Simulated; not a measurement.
# CH6AlSSi at 2 levels of theory: results, times and hardware

CH6AlSSi (SMILES [CH2]1[AlH][SH+][SiH2]1) has 10 atoms, and is taken here with a charge of +1 and with spin multiplicity 1. A run at the r²SCAN-D4/def2-SVP level (98 basis functions) took 2.0 s, on 2 threads of an Arm Neoverse V1.

Neighbour distances include: Si–S 2.39 Å, Al–S 2.33 Å, Si–C 1.93 Å, Al–C 2.01 Å. Single points, computed with an electronic-structure code. Hardware for each run: 2 threads of an Arm Neoverse V1.
- r²SCAN-D4 (def2-SVP, 98 functions; no search from other starts): 2.0 s; energy −971.17746 hartree
- HF (STO-3G, 38 functions): 0.16 s; energy −958.61529 hartree

No cost ratio is given, since the runs differ in settings.

The r²SCAN-D4/def2-SVP run was launched with `dft run input.yaml --threads 2 --pin off --max-ram 4350MiB --events-out events.jsonl --progress --plain --runs-dir runs`.

Times are wall-clock times, each measured once on a shared host, where other jobs can slow it. The times of the program are those of a development build of December 2026. Unless noted, its times include a search for a lower state from other starts. Results belong to these settings; their convergence is not shown here.
